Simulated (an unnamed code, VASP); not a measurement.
# CaNiO2: results and run times by method

The system is a crystal of composition CaNiO2. A run at the r²SCAN level (4 atoms, 5×5×5 k mesh) needed 61 s in VASP, with 1 MPI rank on an Intel Xeon Platinum 8488C (Sapphire Rapids).

Cell: 4 atoms, space group P4/mmm, edges of 3.787, 3.787 and 3.208 Å, angles of 90°, 11.50 Å³ per atom. Single point with forces, stress, populations and fields on a grid, computed with the unnamed code. Settings: plane waves to 420 eV with PAW; a 12×12×14 k mesh; spin-polarised; PBE. Result: no gap, pressure 1.2 GPa, net moment 0.48 μB.

Another cell: 4 atoms, space group P4/mmm, edges of 3.879, 3.879 and 3.345 Å, angles of 90°, 12.58 Å³ per atom. Single point with forces and stress, computed with VASP 6.6.1. Settings: plane waves to 660 eV with PAW (Ca_sv, Ni, O); a 5×5×5 k mesh; no spin polarisation. r²SCAN took 61 s with 1 MPI rank on an Intel Xeon Platinum 8488C (Sapphire Rapids). Result: no gap, pressure −13.3 GPa.

The time of r²SCAN includes a first step with PBE, which took 16 s.

Each step of the r²SCAN run was launched with `mpirun -np 1 vasp_std > vasp.out`.

Times are wall-clock times, each measured once on a shared host, where other jobs can slow it. Results belong to these settings; their convergence is not shown here.
